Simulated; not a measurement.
# Timings for C2SeTe: HF and r²SCAN

C2SeTe (SMILES [C]#C[Se]=[Te]) has 4 atoms, and is taken here as neutral and with spin multiplicity 3, which need not be its ground state. A run at the r²SCAN-D4/def2-SVP level (86 basis functions) finished in 4.2 s, on 2 threads of an Arm Neoverse V1. Every run below took under ten seconds.

Neighbour distances: Te–Se 2.41 Å, C–Se 1.86 Å, C–C 1.21 Å. Single points, run with an electronic-structure code. Settings: unrestricted. Each one ran with 2 threads of an Arm Neoverse V1.
- r²SCAN-D4 (def2-SVP, 86 functions; no search from other starts; core potential): 4.2 s; energy −2745.30428 hartree
- HF (STO-3G, 55 functions): 8.4 s; energy −8995.35238 hartree

No ratio is drawn from the two times, since the runs differ in settings. ⟨S²⟩ of the unrestricted determinant reaches 2.53, against 2.00 for a pure spin state.

The r²SCAN-D4/def2-SVP run was launched with `dft run input.yaml --threads 2 --pin off --max-ram 4350MiB --events-out events.jsonl --progress --plain --runs-dir runs`.

Each time is the wall time of a single run on a shared host, where other jobs can slow it. The times of the program are those of a development build of December 2026. Unless noted, its times include a search for a lower state from other starts. Results belong to these settings; their convergence is not shown here.
